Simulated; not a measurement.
# The cost of calculations on GaSiNH3

GaSiNH3 (SMILES [H+].[SiH2-][N+]#[Ga-2]) has 6 atoms, and is taken here with a charge of −1 and with spin multiplicity 1. A run at the r²SCAN-D4/def2-SVPD level (106 basis functions) took 1.9 s, on 2 threads of an Arm Neoverse V1.

Neighbour distances: Ga–N 2.03 Å, Si–N 1.61 Å, Si–H 1.49 Å. No bond of normal length joins GaSiNH2 and H, which come within 2.37 Å. Single points, computed with an electronic-structure code. Each one ran with 2 threads of an Arm Neoverse V1.
- r²SCAN-D4 (def2-SVPD, 106 functions; no search from other starts): 1.9 s; energy −2270.42584 hartree
- HF (STO-3G, 35 functions): 0.50 s; energy −2241.57510 hartree

No cost ratio is given, since the runs differ in settings.

The r²SCAN-D4/def2-SVPD run was launched with `dft run input.yaml --threads 2 --pin off --max-ram 4350MiB --events-out events.jsonl --progress --plain --runs-dir runs`.

Each time is the wall time of a single run on a shared host, where other jobs can slow it. The times of the program are those of a development build of December 2026. Unless noted, its times include a search for a lower state from other starts. Results belong to these settings; their convergence is not shown here.
